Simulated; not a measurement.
# The cost of calculations on CrOI4

CrOI4 has 6 atoms, and is taken here with a charge of −1 and with spin multiplicity 2. A run at the RPA@PBE/def2-SVPD level (197 basis functions) took 41 s, on 4 threads of an Arm Neoverse N1, building on an earlier run.

Neighbour distances: Cr–I 2.65 Å, Cr–O 1.51 Å. Single points, run with an electronic-structure code. Settings: unrestricted; no search from other starts; core potential; started from an earlier run. Each run used 4 threads of an Arm Neoverse N1.

| Method | Basis | Energy (hartree) | Correlation energy (hartree) | Wall time | Notes |
| --- | --- | --- | --- | --- | --- |
| PBE-D4 | def2-SVPD (197 functions) | −2310.29977 | – | 16 s |  |
| r²SCAN-D4 | def2-TZVPD (324 functions) | −2311.29035 | – | 59 s |  |
| HSE06-D4 | def2-TZVPD (324 functions) | −2310.59295 | – | 1.7 min |  |
| PBE0-D4 | def2-SVPD (197 functions) | −2310.34640 | – | 29 s |  |
| MP2 | def2-SVPD (197 functions) | −2305.74944 | −1.05142 | 43 s | 22 frozen orbitals |
| RPA@PBE | def2-SVPD (197 functions) | −2306.28969 | −1.79018 | 41 s | 22 frozen orbitals |

No ratio to PBE-D4/def2-SVPD is drawn for the higher levels, because of different settings or a start from an earlier run. ⟨S²⟩ of the unrestricted determinant reaches 2.73, against 0.75 for a pure spin state.

The RPA@PBE/def2-SVPD run was launched with `dft run in.yaml --threads 4 --pin off --events-out ev --progress --plain --max-ram 8704MiB`.

Times are wall-clock times, each measured once on a host shared with other jobs, which makes it rough. The program was a development build of December 2026, and later builds may differ in speed. Results belong to these settings; their convergence is not shown here.
